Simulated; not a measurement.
# The cost of calculations on CH9GeNSi

CH9GeNSi (SMILES N[CH2][GeH2][SiH3]) has 13 atoms, and is taken here as neutral and with spin multiplicity 1. A run at the CCSD(T)/def2-TZVPP level (278 basis functions) took 4.1 min, on 4 threads of an Arm Neoverse V2. Every run below took under five minutes.

Neighbour distances include: Ge–Si 2.38 Å, Ge–C 1.97 Å, C–N 1.46 Å, Ge–H 1.54 to 1.55 Å. Single points, run with an electronic-structure code. Hardware for each run: 4 threads of an Arm Neoverse V2.

| Method | Basis | Energy (hartree) | Correlation energy (hartree) | HOMO–LUMO gap (eV) | Dipole (D) | Wall time | Notes |
| --- | --- | --- | --- | --- | --- | --- | --- |
| PBE-D4 | def2-TZVPP (278 functions) | −2464.20791 | – | 5.08 | 1.87 | 2.6 s | also forces |
| r²SCAN-D4 | def2-TZVPP (278 functions) | −2464.70738 | – | 5.73 | 1.85 | 5.5 s | also forces |
| B3LYP-D4 | def2-TZVPP (278 functions) | −2464.89420 | – | 6.84 | 1.81 | 5.5 s | also forces |
| PBE0-D4 | def2-TZVPP (278 functions) | −2464.30722 | – | 7.31 | – | 3.4 s |  |
| ωB97X-V | def2-TZVPP (278 functions) | −2464.53794 | – | 11.67 | – | 9.0 s |  |
| B2PLYP | def2-TZVPP (278 functions) | −2464.22027 | – | – | – | 6.5 s | 16 frozen orbitals |
| MP2 | def2-QZVPP (543 functions) | −2463.03248 | −1.08790 | – | – | 28 s | 16 frozen orbitals |
| CCSD(T) | def2-TZVPP (278 functions) | −2462.75932 | −0.87016 | – | – | 4.1 min | 16 frozen orbitals |

With matching settings and hardware, r²SCAN-D4/def2-TZVPP took about 2.1 times as long as PBE-D4/def2-TZVPP, and B3LYP-D4/def2-TZVPP about 2.1 times. No ratio to PBE-D4/def2-TZVPP is drawn for the other higher levels, since the runs differ in settings.

The CCSD(T)/def2-TZVPP run was launched with `dft run in.yaml --threads 4 --pin off --events-out ev --progress --plain --max-ram 10444MiB`.

Times are wall-clock times, each measured once on a host shared with other jobs, which makes it rough. The times of the program are those of a development build of December 2026. Unless noted, its times include a search for a lower state from other starts. Results belong to these settings; their convergence is not shown here.
